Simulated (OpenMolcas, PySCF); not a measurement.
# The cost of calculations on SeO2

SeO2 (SMILES O=[Se][O-]) has 3 atoms, and is taken here with a charge of −1 and with spin multiplicity 2. A run at the ωB97X-D3(BJ)/ma-def2-TZVP level (122 basis functions) needed 4.7 s in PySCF, on 1 thread of an Arm Neoverse V1.

Neighbour distances: Se–O 1.68 Å. Single points, computed with PySCF 2.14.0 (with in-house routines). Settings: unrestricted; density fitting. Each run used 1 thread of an Arm Neoverse V1.

| Method | Basis | Energy (hartree) | Wall time | Notes |
| --- | --- | --- | --- | --- |
| BHandHLYP | aug-cc-pVDZ (82 functions) | −2551.89563 | 2.1 s |  |
| ωB97X-D3(BJ) | ma-def2-TZVP (122 functions) | −2552.01322 | 4.7 s | also fields on a grid |

No cost ratio is given, since the runs differ in settings.

Another geometry was used too. Neighbour distances: Se–O 1.60 Å. Single point, run with OpenMolcas 26.06. Settings: ANO-S-VDZP (55 functions); unrestricted; PBEsol. Result: energy −2549.45716 hartree.

The highest filled level lies above zero in at least one run, where the extra charge is then held only by the finite basis.

Each time is the wall time of a single run on a host shared with other jobs, which makes it rough. Results belong to these settings; their convergence is not shown here.
